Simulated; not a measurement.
# CH4BrNaSi2: results and run times by method

CH4BrNaSi2 has 9 atoms, and is taken here as neutral and with spin multiplicity 1. A run at the r²SCAN-D4/def2-SVP level (117 basis functions) finished in 2.5 s, on 2 threads of an Arm Neoverse V2. Every run below took under ten seconds.

Neighbour distances include: Si–Br 2.42 Å, Na–Br 2.69 Å, Na–Si 3.23 Å, Si–C 1.76 to 1.82 Å. Single points, computed with an electronic-structure code. Hardware for each run: 2 threads of an Arm Neoverse V2.
- r²SCAN-D4 (def2-SVP, 117 functions; no search from other starts): 2.5 s; energy −3355.25703 hartree
- HF (STO-3G, 54 functions): 0.24 s; energy −3315.38238 hartree

No cost ratio is given, since the runs differ in settings.

The r²SCAN-D4/def2-SVP run was launched with `dft run input.yaml --threads 2 --pin off --max-ram 4350MiB --events-out events.jsonl --progress --plain --runs-dir runs`.

Times are wall-clock times, each measured once on a shared host, where other jobs can slow it. The program was a development build of December 2026, and later builds may differ in speed. Unless noted, its times include a search for a lower state from other starts. Results belong to these settings; their convergence is not shown here.
